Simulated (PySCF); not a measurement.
# What BLYP and PBE0 cost for C6H8F6

C6H8F6 (SMILES CC(C(C)C(F)(F)F)C(F)(F)F) has 20 atoms, and is taken here as neutral and with spin multiplicity 1. An NMR calculation at the PBE0/pcSseg-1 level (244 basis functions) took 58 s in PySCF, on 1 thread of an Arm Neoverse V2. Every run below took under a minute.

Neighbour distances: C–F 1.34 Å, C–C 1.53 to 1.54 Å, C–H 1.09 to 1.10 Å. NMR calculation, computed with PySCF 2.14.0 (with in-house routines). Settings: pcSseg-1 (244 functions); density fitting. PBE0 took 58 s on 1 thread of an Arm Neoverse V2. Result: mean C shielding 124.3 ppm, mean H shielding 30.03 ppm, HOMO–LUMO gap 11.52 eV.

Another geometry was used too. Neighbour distances: C–F 1.33 to 1.35 Å, C–C 1.53 to 1.55 Å, C–H 1.09 to 1.10 Å. Single point, computed with PySCF 2.14.0 (with in-house routines). Settings: pcseg-1 (208 functions); density fitting. BLYP took 33 s on 1 thread of an Arm Neoverse V2. Result: energy −832.22219 hartree, HOMO–LUMO gap 8.81 eV, dipole 2.59 D.

Times are wall-clock times, each measured once on a shared host, where other jobs can slow it. Results belong to these settings; their convergence is not shown here.
